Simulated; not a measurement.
# Ta3Te6 at 3 levels of theory: results, times and hardware

Ta3Te6 has 9 atoms, and is taken here with a charge of −1 and with spin multiplicity 1. A run at the PBE0-D4/def2-TZVP level (420 basis functions) took 73 s, on 4 threads of an Arm Neoverse V1. Every run below took under five minutes.

Neighbour distances: Ta–Ta 2.65 to 3.21 Å, Ta–Te 2.54 to 2.91 Å. Single points, computed with an electronic-structure code. Settings: def2-TZVP (420 functions); no search from other starts; core potential. Each run used 4 threads of an Arm Neoverse V1.

| Method | Energy (hartree) | HOMO–LUMO gap (eV) | Wall time | Notes |
| --- | --- | --- | --- | --- |
| PBE-D4 | −1779.88909 | 0.55 | 22 s | started from an earlier run |
| r²SCAN-D4 | −1780.51543 | 0.75 | 47 s | started from an earlier run |
| PBE0-D4 | −1779.83708 | 1.88 | 73 s |  |

No ratio to PBE-D4 is drawn for r²SCAN-D4 or PBE0-D4, because of different settings or a start from an earlier run.

The PBE0-D4 run was launched with `dft run in.yaml --threads 4 --pin off --events-out ev --progress --plain --max-ram 6963MiB`.

Each time is the wall time of a single run on a host shared with other jobs, which makes it rough. The times of the program are those of a development build of December 2026. The results hold for the settings shown, and need not be converged.
